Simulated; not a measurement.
# What PBE and full CI cost for SiH2SF

SiH2SF has 5 atoms, and is taken here with a charge of −1 and with spin multiplicity 1. A run at the full CI/STO-3G level (25 basis functions) finished in 3.3 s, on 1 thread of an Arm Neoverse V2. Every run below took under a minute.

Neighbour distances: Si–S 2.10 Å, Si–F 1.60 Å, Si–H 1.48 Å. Single points, computed with an electronic-structure code. Settings: STO-3G (25 functions). Each run used 1 thread of an Arm Neoverse V2.

| Method | Energy (hartree) | Correlation energy (hartree) | Wall time | Notes |
| --- | --- | --- | --- | --- |
| BLYP | −779.24300 | – | 1.3 s |  |
| PBE | −778.91179 | – | 1.3 s |  |
| r²SCAN | −779.30339 | – | 3.6 s |  |
| HF | −777.82127 | – | 0.14 s |  |
| B3LYP | −779.35923 | – | 1.4 s |  |
| HSE06 | −779.02004 | – | 1.6 s |  |
| ωB97M-V | −779.42527 | – | 23 s |  |
| B2PLYP | −778.93491 | – | 1.8 s | 11 frozen orbitals |
| MP2 | −777.88162 | −0.06034 | 0.16 s | 11 frozen orbitals |
| RPA@PBE | −777.94567 | −0.15976 | 2.0 s | 11 frozen orbitals |
| CCSD(T) | −777.90386 | −0.08259 | 0.22 s | 11 frozen orbitals |
| CCSDT | −777.90438 | −0.08311 | 0.34 s | 11 frozen orbitals |
| CCSDT(Q) | −777.90442 | −0.08315 | 0.38 s | 11 frozen orbitals |
| CCSDTQ | −777.90440 | −0.08313 | 8.1 s | 11 frozen orbitals |
| full CI | −777.90439 | – | 3.3 s | 11 frozen orbitals |

On like hardware and at like settings, ωB97M-V took about 18 times as long as PBE, B2PLYP about 1.4 times and RPA@PBE about 1.6 times. No ratio to PBE is drawn for some of the others, because of different settings or a very short run. CCSDTQ lies 0.54 millihartree below CCSD(T).

The full CI run was launched with `dft run in.yaml --threads 1 --pin off --max-ram 2610MiB --events-out events.jsonl --progress --plain --runs-dir runs`.

Each time is the wall time of a single run on a host shared with other jobs, which makes it rough. The times of the program are those of a development build of December 2026. Unless noted, its times include a search for a lower state from other starts. Results belong to these settings; their convergence is not shown here.
